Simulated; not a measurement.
# The cost of calculations on Ga31SiAs32

The system is a supercell of composition Ga31SiAs32 with a charge of +2 per cell. A run at the HSE06 level (64 atoms, 1×1×1 shifted k mesh) needed 94 s, on one NVIDIA GB200 GPU and 8 threads of an Arm Neoverse V2. Every run below took under five minutes.

Cell: 64 atoms, edges of 11.320 Å, angles of 90°, 22.67 Å³ per atom. Single points with forces, populations and analysis of states, run with an electronic-structure code. Settings: a 1×1×1 shifted k mesh; spin-polarised; symmetry off. Each one ran with one NVIDIA GB200 GPU and 8 threads of an Arm Neoverse V2.
- r²SCAN (plane waves to 500 eV with PAW): 8.2 s; gap 0.03 eV, largest force 0.053 eV/Å, net moment 0.90 μB
- HSE06 (plane waves to 420 eV with PAW): 94 s; largest force 0.132 eV/Å

No cost ratio is given, since the runs differ in settings. At one k point in this cell, the results of HSE06 may be off.

The HSE06 run was launched with `dft run in.yaml --threads 8 --pin off --max-ram 118750MiB --runs-dir r --events-out ev --progress --plain --backend cuda --devices 0, --max-vram 170GiB`.

Each time is the wall time of a single run on a host shared with other jobs, which makes it rough. Other jobs may have used the GPU too. The times of the program are those of a development build of December 2026. With spin, its times can include a search for a lower state. Gaps lie between the cell's highest filled and lowest empty level on the k mesh. Results belong to these settings; their convergence is not shown here.
